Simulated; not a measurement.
# How long does CCSD(T) take for C4H4F3NOSi?

C4H4F3NOSi (SMILES FC(F)(F)c1ocnc1[SiH3]) has 14 atoms, and is taken here as neutral and with spin multiplicity 1. A run at the CCSD(T)/def2-SVP level (164 basis functions) took 4.2 min, on 2 threads of an Intel Xeon at 2.5 GHz (Skylake/Cascade Lake). Every run below took under five minutes.

Neighbour distances include: Si–C 1.88 Å, C–F 1.33 to 1.34 Å, C–O 1.35 to 1.36 Å, C–N 1.29 to 1.40 Å. Single points, computed with an electronic-structure code. Hardware for each run: 2 threads of an Intel Xeon at 2.5 GHz (Skylake/Cascade Lake).

| Method | Basis | Energy (hartree) | Correlation energy (hartree) | Wall time | Notes |
| --- | --- | --- | --- | --- | --- |
| MP2 | def2-TZVPP (377 functions) | −872.50487 | −1.91144 | 68 s | 14 frozen orbitals |
| CCSD(T) | def2-SVP (164 functions) | −871.38323 | −1.59233 | 4.2 min | 14 frozen orbitals |

No ratio is drawn from the two times, since the runs differ in settings.

Another geometry was used too. Neighbour distances include: Si–C 1.88 Å, C–F 1.33 to 1.35 Å, C–O 1.33 to 1.36 Å, C–N 1.29 to 1.37 Å. Single point, run with an electronic-structure code. Settings: def2-SVP (164 functions); no search from other starts. r²SCAN-D4 took 7.8 s on 2 threads of an Intel Xeon at 2.5 GHz (Skylake/Cascade Lake). Result: energy −872.97843 hartree, HOMO–LUMO gap 5.16 eV.

The CCSD(T)/def2-SVP run was launched with `dft run input.yaml --threads 2 --pin off --max-ram 5220MiB --events-out events.jsonl --progress --plain --runs-dir runs`.

Each time is the wall time of a single run on a shared host, where other jobs can slow it. The times of the program are those of a development build of December 2026. Unless noted, its times include a search for a lower state from other starts. Results belong to these settings; their convergence is not shown here.
